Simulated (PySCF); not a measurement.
# C3H3BF2Se: results and run times by method

C3H3BF2Se has 10 atoms, and is taken here as neutral and with spin multiplicity 1. An NMR calculation at the B3LYP/pcSseg-1 level (158 basis functions) needed 15 s in PySCF, on 1 thread of an Arm Neoverse V1. Every run below took under a minute.

Neighbour distances include: C–Se 1.94 to 2.43 Å, C–F 1.32 Å, B–F 1.32 Å, C–C 1.35 to 1.48 Å. NMR calculations, run with PySCF 2.14.0 (with in-house routines). Settings: pcSseg-1 (158 functions); density fitting. Each run used 1 thread of an Arm Neoverse V1.
- KT2: 22 s; mean C shielding 78.1 ppm, mean H shielding 26.70 ppm, HOMO–LUMO gap 2.53 eV
- OPBE: 21 s; mean C shielding 79.6 ppm, mean H shielding 26.79 ppm, HOMO–LUMO gap 2.60 eV
- B3LYP: 15 s; mean C shielding 67.0 ppm, mean H shielding 27.06 ppm, HOMO–LUMO gap 4.04 eV
- BHandHLYP: 14 s; mean C shielding 72.2 ppm, mean H shielding 27.17 ppm, HOMO–LUMO gap 6.45 eV
- WP04: 14 s; mean C shielding 59.8 ppm, mean H shielding 27.49 ppm, HOMO–LUMO gap 3.55 eV

With matching settings and hardware, B3LYP took about 0.65 times as long as KT2. A ratio under one can come from fewer iterations or a quieter host.

Times are wall-clock times, each measured once on a shared host, where other jobs can slow it. Results belong to these settings; their convergence is not shown here.
